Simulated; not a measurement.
# How long does HSE06 take for Al31P32?

The system is a supercell of composition Al31P32 with a charge of −1 per cell. A run at the HSE06 level (63 atoms, 1×1×1 shifted k mesh) took 5.8 min, on 7 threads of an Arm Neoverse V2. Every run below took under ten minutes.

Cell: 63 atoms, edges of 10.940 Å, angles of 90°, 20.78 Å³ per atom. Single points with forces, populations and analysis of states, computed with an electronic-structure code. Settings: a 1×1×1 shifted k mesh; no spin polarisation; symmetry off. Hardware for each run: 7 threads of an Arm Neoverse V2.
- r²SCAN (plane waves to 500 eV with PAW): 45 s; no gap, largest force 0.370 eV/Å
- HSE06 (plane waves to 420 eV with PAW): 5.8 min; largest force 0.330 eV/Å

No ratio is drawn from the two times, since the runs differ in settings. At one k point in this cell, the results of HSE06 may be off.

The HSE06 run was launched with `dft run in.yaml --threads 7 --pin off --max-ram 13300MiB --runs-dir r --events-out ev --progress --plain`.

Times are wall-clock times, each measured once on a host shared with other jobs, which makes it rough. The times of the program are those of a development build of December 2026. The 1×1×1 mesh is coarse, and a denser one would cost more. The results hold for the settings shown, and need not be converged.
